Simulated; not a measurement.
# How long does r²SCAN take for AlH2O?

AlH2O has 4 atoms, and is taken here as neutral and with spin multiplicity 2. A run at the r²SCAN-D4/def2-SVP level (42 basis functions) finished in 2.3 s, on 1 thread of an Arm Neoverse N1. Every run below took under ten seconds.

Neighbour distances: Al–O 1.58 Å. No bond of normal length joins AlO, H and H, which come within 0.89 Å. Single points, run with an electronic-structure code. Settings: unrestricted. Each run used 1 thread of an Arm Neoverse N1.

| Method | Basis | Energy (hartree) | Wall time | Notes |
| --- | --- | --- | --- | --- |
| r²SCAN-D4 | def2-SVP (42 functions) | −318.55769 | 2.3 s | no search from other starts |
| HF | STO-3G (16 functions) | −313.87274 | 1.6 s |  |

No ratio is drawn from the two times, since the runs differ in settings.

The r²SCAN-D4/def2-SVP run was launched with `dft run input.yaml --threads 1 --pin off --max-ram 2610MiB --events-out events.jsonl --progress --plain --runs-dir runs`.

Times are wall-clock times, each measured once on a host shared with other jobs, which makes it rough. The times of the program are those of a development build of December 2026. Unless noted, its times include a search for a lower state from other starts. The results hold for the settings shown, and need not be converged.
